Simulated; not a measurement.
# The cost of calculations on C3H11BO

C3H11BO (SMILES [BH3-][OH+]CCC) has 16 atoms, and is taken here as neutral and with spin multiplicity 1. A run at the r²SCAN-D4/def2-SVP level (125 basis functions) took 3.3 s, on 2 threads of an Arm Neoverse V2.

Neighbour distances include: C–O 1.42 Å, B–O 1.66 Å, C–C 1.53 Å, O–H 0.96 Å. Single points, run with an electronic-structure code. Each one ran with 2 threads of an Arm Neoverse V2.

| Method | Basis | Energy (hartree) | HOMO–LUMO gap (eV) | Wall time | Notes |
| --- | --- | --- | --- | --- | --- |
| r²SCAN-D4 | def2-SVP (125 functions) | −220.68121 | 6.95 | 3.3 s | no search from other starts |
| HF | STO-3G (36 functions) | −216.84325 | – | 0.18 s |  |

No cost ratio is given, since the runs differ in settings.

The r²SCAN-D4/def2-SVP run was launched with `dft run input.yaml --threads 2 --pin off --max-ram 5220MiB --events-out events.jsonl --progress --plain --runs-dir runs`.

Times are wall-clock times, each measured once on a shared host, where other jobs can slow it. The times of the program are those of a development build of December 2026. Unless noted, its times include a search for a lower state from other starts. The results hold for the settings shown, and need not be converged.
